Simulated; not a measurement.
# What BLYP and PBE0 cost for SiH5O4Cl

SiH5O4Cl has 11 atoms, and is taken here as neutral and with spin multiplicity 1. A geometry optimisation at the PBE0/def2-SVP level (117 basis functions) took 29 s, on 2 threads of an Intel Xeon 6975P-C (Granite Rapids). Every run below took under a minute.

Neighbour distances at the start: Si–Cl 2.11 Å, Si–O 1.63 to 1.66 Å, O–H 0.96 to 0.98 Å. No bond of normal length joins SiH3O3Cl and H2O, which come within 1.86 Å. Geometry optimisation, run with an electronic-structure code. Settings: def2-SVP (117 functions). PBE0 took 29 s on 2 threads of an Intel Xeon 6975P-C (Granite Rapids). Result: energy −1052.74364 hartree, dipole 1.39 D.

Neighbour distances at the start: Si–Cl 2.12 Å, Si–O 1.66 to 1.68 Å, O–H 0.97 to 0.99 Å. No bond of normal length joins SiH3O3Cl and H2O, which come within 2.05 Å. Geometry optimisation, run with an electronic-structure code. Settings: def2-SVP (117 functions). BLYP-D4 took 33 s on 4 threads of an Arm Neoverse V2. Result: energy −1053.26639 hartree, dipole 3.50 D.

The PBE0 run was launched with `dft run input.yaml --threads 2 --pin off --max-ram 3072MiB --backend cpu --events-out ev --progress --plain --runs-dir out`.

Times are wall-clock times, each measured once on a host shared with other jobs, which makes it rough. The times of the program are those of a development build of December 2026. Unless noted, its times include a search for a lower state from other starts. The results hold for the settings shown, and need not be converged.
